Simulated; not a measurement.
PtSi3 at 2 levels of theory: results, times and hardware

PtSi3 has 4 atoms, and is taken here with a charge of +1 and with spin multiplicity 4, which need not be its ground state. A geometry optimisation at the B3LYP-D4/def2-SVP level (86 basis functions) finished in 68 s, on 4 threads of an Arm Neoverse N1.

Neighbour distances at the start: Pt–Si 2.32 to 2.55 Å, Si–Si 2.33 Å. Geometry optimisation, computed with an electronic-structure code. Settings: def2-SVP (86 functions); unrestricted; no search from other starts; core potential. B3LYP-D4 took 68 s on 4 threads of an Arm Neoverse N1. Result: energy −987.32834 hartree.

The geometry is the same as at the start above. Single point, computed with an electronic-structure code. Settings: def2-TZVPD (172 functions); restricted open-shell; no search from other starts; core potential. PBEsol took 9.0 s on 4 threads of an Arm Neoverse N1. Result: energy −985.40227 hartree.

The B3LYP-D4/def2-SVP run was launched with:
    dft run in.yaml --threads 4 --pin off --events-out ev --progress --plain --max-ram 3916MiB

Each time is the wall time of a single run on a host shared with other jobs, which makes it rough. The program was a development build of December 2026, and later builds may differ in speed. The results hold for the settings shown, and need not be converged.
